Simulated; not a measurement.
# Ga3O4: results and run times by method

The system is a crystal of composition Ga3O4. A run at the r²SCAN level (7 atoms, 8×8×8 k mesh) finished in 11 s, on 1 thread of an Intel Xeon 6975P-C (Granite Rapids).

Cell: 7 atoms, space group P-43m, edges of 4.569 Å, angles of 90°, 13.63 Å³ per atom. Single points with forces and stress, run with an electronic-structure code. Settings: no spin polarisation. Each one ran with 1 thread of an Intel Xeon 6975P-C (Granite Rapids).
- PBE (plane waves to 420 eV with PAW; 6×6×6 mesh): 2.8 s; no gap, pressure 0.0 GPa, largest force 0.002 eV/Å
- r²SCAN (plane waves to 500 eV with PAW; 8×8×8 mesh): 11 s; no gap, pressure −5.9 GPa, largest force 0.316 eV/Å

No cost ratio is given, since the runs differ in settings.

The r²SCAN run was launched with `dft run input.yaml --threads 1 --pin off --max-ram 2560MiB --backend cpu --events-out ev --progress --plain --runs-dir out`.

Each time is the wall time of a single run on a shared host, where other jobs can slow it. The times of the program are those of a development build of December 2026. The results hold for the settings shown, and need not be converged.
